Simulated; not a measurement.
# How long does r²SCAN take for BaHg2Tl?

The system is a crystal of composition BaHg2Tl. A relaxation of cell and atoms at the r²SCAN level (4 atoms, 10×10×10 k mesh) took 83 s, on 1 thread of an Arm Neoverse V1. Every run below took under five minutes.

Starting cell: 4 atoms, space group Fm-3m, edges of 5.576 Å, angles of 60°, 30.64 Å³ per atom. Relaxations of cell and atoms, run with an electronic-structure code. Settings: a 10×10×10 k mesh; no spin polarisation.
- PBE (plane waves to 420 eV with PAW): 56 s on 1 thread of an AMD EPYC 7R43 (Zen 3); relaxed volume 31.47 Å³/atom, no gap
- r²SCAN (plane waves to 500 eV with PAW): 83 s on 1 thread of an Arm Neoverse V1; relaxed volume 30.40 Å³/atom, no gap

No ratio is drawn from the two times, since the runs differ in hardware and settings.

The r²SCAN run was launched with `dft run input.yaml --threads 1 --pin off --max-ram 2560MiB --backend cpu --events-out ev --progress --plain --runs-dir out`.

Times are wall-clock times, each measured once on a shared host, where other jobs can slow it. The program was a development build of December 2026, and later builds may differ in speed. Results belong to these settings; their convergence is not shown here.
